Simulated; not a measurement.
Be6O6: results and run times by method

Be6O6 has 12 atoms, and is taken here with a charge of +1 and with spin multiplicity 2. A run at the CCSD(T)/def2-SVP level (138 basis functions) needed 6.6 min, on 4 threads of an Arm Neoverse V2, building on an earlier run. Every run below took under ten minutes.

Neighbour distances: Be–O 1.58 to 1.70 Å, Be–Be 2.11 Å. Single points, run with an electronic-structure code. Settings: unrestricted; no search from other starts. Each run used 4 threads of an Arm Neoverse V2.

Method      Basis                      Energy (hartree)  Correlation energy (hartree)  Wall time  Notes
PBE-D4      def2-TZVP (300 functions)  −539.80701        –                             9.0 s      started from an earlier run
PBE0-D4     def2-TZVP (300 functions)  −539.80070        –                             25 s
r²SCAN0-D4  def2-TZVP (300 functions)  −540.09368        –                             85 s       started from an earlier run
CCSD(T)     def2-SVP (138 functions)   −538.18631        −1.30653                      6.6 min    6 frozen orbitals; started from an earlier run

No ratio to PBE-D4/def2-TZVP is drawn for PBE0-D4/def2-TZVP, r²SCAN0-D4/def2-TZVP or CCSD(T)/def2-SVP, because of different settings or a start from an earlier run.

The CCSD(T)/def2-SVP run was launched with:
    dft run in.yaml --threads 4 --pin off --events-out ev --progress --plain --max-ram 4787MiB

Each time is the wall time of a single run on a shared host, where other jobs can slow it. The program was a development build of December 2026, and later builds may differ in speed. The results hold for the settings shown, and need not be converged.
